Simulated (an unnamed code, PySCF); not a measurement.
# C4H10BNO2: results and run times by method

C4H10BNO2 (SMILES C=C(C)COB(N)O) has 18 atoms, and is taken here as neutral and with spin multiplicity 1. A run at the CCSD(T)/def2-SVP level (162 basis functions) took 63 s in the unnamed code, on 4 threads of an Arm Neoverse V1.

Neighbour distances include: C–O 1.41 Å, B–O 1.37 to 1.38 Å, C–C 1.34 to 1.51 Å, B–N 1.42 Å. Single points, run with the unnamed code. Each run used 4 threads of an Arm Neoverse V1.
- MP2 (def2-TZVPP, 388 functions; 8 frozen orbitals): 12 s; energy −387.89499 hartree, correlation energy −1.44945 hartree
- CCSD(T) (def2-SVP, 162 functions; 8 frozen orbitals): 63 s; energy −387.27012 hartree, correlation energy −1.27163 hartree

No ratio is drawn from the two times, since the runs differ in settings.

Another geometry was used too. Neighbour distances include: C–O 1.40 Å, B–O 1.37 to 1.38 Å, C–C 1.32 to 1.51 Å, B–N 1.40 Å. NMR calculation with field gradients, computed with PySCF 2.14.0 (with in-house routines). Settings: pcSseg-1 (186 functions); density fitting; PBE0. Result: mean C shielding 96.9 ppm, mean H shielding 28.59 ppm, HOMO–LUMO gap 7.49 eV.

Another geometry was used too. Neighbour distances include: C–O 1.42 Å, B–O 1.36 to 1.37 Å, C–C 1.32 to 1.51 Å, B–N 1.41 Å. Single point, computed with the unnamed code. Settings: def2-SVP (162 functions); no search from other starts. r²SCAN-D4 took 2.2 s on 4 threads of an Arm Neoverse V1. Result: energy −388.10909 hartree.

The CCSD(T)/def2-SVP run was launched with `dft run input.yaml --threads 4 --pin off --max-ram 7830MiB --events-out events.jsonl --progress --plain --runs-dir runs`.

Times are wall-clock times, each measured once on a shared host, where other jobs can slow it. The unnamed code was a development build of December 2026, and later builds may differ in speed. Unless noted, its times include a search for a lower state from other starts. The results hold for the settings shown, and need not be converged.
